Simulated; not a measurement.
# Mg14S14: results and run times by method

Mg14S14 has 28 atoms, and is taken here as neutral and with spin multiplicity 1. A run at the RPA@PBE/def2-SVP level (504 basis functions) took 22 s, on one NVIDIA H100 GPU and 2 threads of an AMD EPYC 7R13 (Zen 3), building on an earlier run.

Neighbour distances: Mg–S 2.30 to 3.06 Å, Mg–Mg 2.97 to 3.49 Å. Single points, computed with an electronic-structure code. Settings: no search from other starts. Each one ran with one NVIDIA H100 GPU and 2 threads of an AMD EPYC 7R13 (Zen 3).

| Method | Basis | Energy (hartree) | Correlation energy (hartree) | HOMO–LUMO gap (eV) | Dipole (D) | Wall time | Notes |
| --- | --- | --- | --- | --- | --- | --- | --- |
| PBE-D4 | def2-TZVP (966 functions) | −8373.72592 | – | 1.84 | – | 21 s | density fitting; started from an earlier run |
| r²SCAN-D4 | def2-SVP (504 functions) | −8374.30597 | – | 2.34 | 13.51 | 16 s | density fitting; started from an earlier run; also forces |
| HF | 6-31G (364 functions) | −8360.99472 | – | 7.87 | – | 16 s |  |
| B3LYP-D4 | 6-31G (364 functions) | −8377.42302 | – | 2.85 | – | 18 s |  |
| PBE0-D4 | def2-TZVP (966 functions) | −8374.45921 | – | 3.46 | – | 19 s | density fitting; started from an earlier run |
| ωB97M-V | def2-SVP (504 functions) | −8374.60876 | – | 6.72 | – | 24 s | density fitting; started from an earlier run |
| PBE-QIDH | def2-SVP (504 functions) | −8368.88121 | – | – | – | 15 s | 84 frozen orbitals; density fitting; started from an earlier run |
| MP2 | def2-SVP (504 functions) | −8361.42308 | −2.34751 | – | – | 24 s | 84 frozen orbitals; started from an earlier run |
| RPA@PBE | def2-SVP (504 functions) | −8362.69697 | −3.84753 | – | – | 22 s | 84 frozen orbitals; started from an earlier run |

No ratio to PBE-D4/def2-TZVP is drawn for the higher levels, because of different settings or a start from an earlier run. A busy host probably lengthened several of these runs.

The RPA@PBE/def2-SVP run was launched with `dft run in.yaml --threads 2 --pin off --events-out ev --progress --plain --max-ram 32768MiB --backend cuda --devices 0, --max-vram 18GiB`.

Times are wall-clock times, each measured once on a shared host, where other jobs can slow it. Other jobs may have used the GPU too. The program was a development build of December 2026, and later builds may differ in speed. Results belong to these settings; their convergence is not shown here.
